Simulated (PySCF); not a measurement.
# Timings for CH7B2OP: BLYP and PBE0

CH7B2OP (SMILES BPBOC) has 12 atoms, and is taken here as neutral and with spin multiplicity 1. An NMR calculation at the PBE0/cc-pVDZ level (109 basis functions) took 6.7 s in PySCF, on 1 thread of an Arm Neoverse V1.

Neighbour distances include: B–P 1.81 to 1.87 Å, C–O 1.41 Å, B–O 1.33 Å, P–H 1.38 Å. NMR calculations, computed with PySCF 2.14.0 (with in-house routines). Settings: density fitting. Each run used 1 thread of an Arm Neoverse V1.
- BLYP (pcSseg-1, 127 functions; also field gradients and a triplet excitation): 16 s; mean C shielding 111.1 ppm, mean H shielding 26.25 ppm, HOMO–LUMO gap 4.01 eV
- PBE0 (cc-pVDZ, 109 functions): 6.7 s; mean C shielding 137.9 ppm, mean H shielding 26.08 ppm, HOMO–LUMO gap 5.95 eV

No cost ratio is given, since the runs differ in settings.

Each time is the wall time of a single run on a host shared with other jobs, which makes it rough. Results belong to these settings; their convergence is not shown here.
